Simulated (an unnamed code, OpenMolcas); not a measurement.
# Timings for C5H12O: RPA@PBE and more

C5H12O has 18 atoms, and is taken here with a charge of −1 and with spin multiplicity 2. A run at the RPA@PBE/cc-pVDZ level (144 basis functions) needed 33 s in the unnamed code, on 1 thread of an Arm Neoverse V1.

Neighbour distances: C–O 1.41 Å, C–C 1.52 to 1.53 Å, O–H 0.96 Å, C–H 1.09 to 1.10 Å. Single points, computed with the unnamed code. Settings: unrestricted. Each one ran with 1 thread of an Arm Neoverse V1.
- MP2 (6-31G*, 114 functions; 6 frozen orbitals; density fitting): 6.6 s; energy −271.83806 hartree, correlation energy −0.85863 hartree
- RPA@PBE (cc-pVDZ, 144 functions; 6 frozen orbitals): 33 s; energy −272.53314 hartree, correlation energy −1.54557 hartree

No cost ratio is given, since the runs differ in settings.

Another geometry was used too. Neighbour distances: C–O 1.41 Å, C–C 1.53 Å, O–H 0.96 Å, C–H 1.09 to 1.10 Å. Single point, run with OpenMolcas 26.06. Settings: ANO-S-VDZ (78 functions); unrestricted B97-1. Result: energy −272.77006 hartree.

The highest filled level lies above zero in at least one run, where the extra charge is then held only by the finite basis.

The RPA@PBE/cc-pVDZ run was launched with `dft run run.yaml --threads 1 --pin off --max-ram 3480MiB --events-out events.jsonl --progress --plain --runs-dir runs`.

Each time is the wall time of a single run on a shared host, where other jobs can slow it. The times of the unnamed code are those of a development build of December 2026. Unless noted, its times include a search for a lower state from other starts. Results belong to these settings; their convergence is not shown here.
